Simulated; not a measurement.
Timings for Be7S: PBE and r²SCAN

The system is a crystal of composition Be7S. A run at the r²SCAN level (8 atoms, 6×10×10 k mesh) needed 12 min, on 1 thread of an AMD EPYC 7R43 (Zen 3).

Cell: 8 atoms, space group Amm2, edges of 6.785, 3.433 and 3.433 Å, angles of 79.3°, 90° and 90°, 9.82 Å³ per atom. Single points with forces, stress, bands on a path, DOS, Bader charges, populations and fields on a grid, run with an electronic-structure code. Settings: a 6×10×10 k mesh; no spin polarisation. Hardware for each run: 1 thread of an AMD EPYC 7R43 (Zen 3).

Method  Basis        Gap (eV)  Pressure (GPa)  Largest force (eV/Å)  Wall time
PBE     PAW, 420 eV  none      0.0             0.004                 9.3 min
r²SCAN  PAW, 500 eV  none      0.2             0.050                 12 min

No cost ratio is given, since the runs differ in settings.

The r²SCAN run was launched with:
    dft run input.yaml --threads 1 --pin off --max-ram 2560MiB --backend cpu --events-out ev --progress --plain --runs-dir out

Each time is the wall time of a single run on a host shared with other jobs, which makes it rough. The program was a development build of December 2026, and later builds may differ in speed. Results belong to these settings; their convergence is not shown here.
